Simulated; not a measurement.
CH9BGeSi: results and run times by method

CH9BGeSi (SMILES [BH2][GeH2][CH2][SiH3]) has 13 atoms, and is taken here as neutral and with spin multiplicity 1. A run at the CCSD(T)/def2-TZVPP level (278 basis functions) finished in 3.5 min, on 4 threads of an Arm Neoverse V2. Every run below took under five minutes.

Neighbour distances include: Ge–C 1.97 Å, B–Ge 2.06 Å, Si–C 1.87 Å, Ge–H 1.54 to 1.55 Å. Single points, run with an electronic-structure code. Hardware for each run: 4 threads of an Arm Neoverse V2.

Method     Basis                       Energy (hartree)  Correlation energy (hartree)  HOMO–LUMO gap (eV)  Dipole (D)  Wall time  Notes
PBE-D4     def2-TZVPP (278 functions)  −2434.27493       –                             3.59                0.78        2.7 s      also forces
r²SCAN-D4  def2-TZVPP (278 functions)  −2434.77184       –                             4.20                0.77        5.5 s      also forces
PBE0-D4    def2-TZVPP (278 functions)  −2434.38302       –                             5.77                –           3.3 s
ωB97M-V    def2-TZVPP (278 functions)  −2434.65549       –                             9.88                0.73        14 s       also forces
ωB97X-V    def2-TZVPP (278 functions)  −2434.60561       –                             10.31               –           9.0 s
B2PLYP     def2-TZVPP (278 functions)  −2434.28964       –                             –                   –           6.5 s      16 frozen orbitals
MP2        def2-QZVPP (543 functions)  −2433.10789       −0.96223                      –                   –           28 s       16 frozen orbitals
CCSD(T)    def2-TZVPP (278 functions)  −2432.84830       −0.75667                      –                   –           3.5 min    16 frozen orbitals

At the same numerical settings on the same kind of machine, r²SCAN-D4/def2-TZVPP took about 2.0 times as long as PBE-D4/def2-TZVPP, and ωB97M-V/def2-TZVPP about 5.0 times. No ratio to PBE-D4/def2-TZVPP is drawn for the other higher levels, since the runs differ in settings.

The CCSD(T)/def2-TZVPP run was launched with:
    dft run in.yaml --threads 4 --pin off --events-out ev --progress --plain --max-ram 10444MiB

Times are wall-clock times, each measured once on a shared host, where other jobs can slow it. The times of the program are those of a development build of December 2026. Unless noted, its times include a search for a lower state from other starts. Results belong to these settings; their convergence is not shown here.
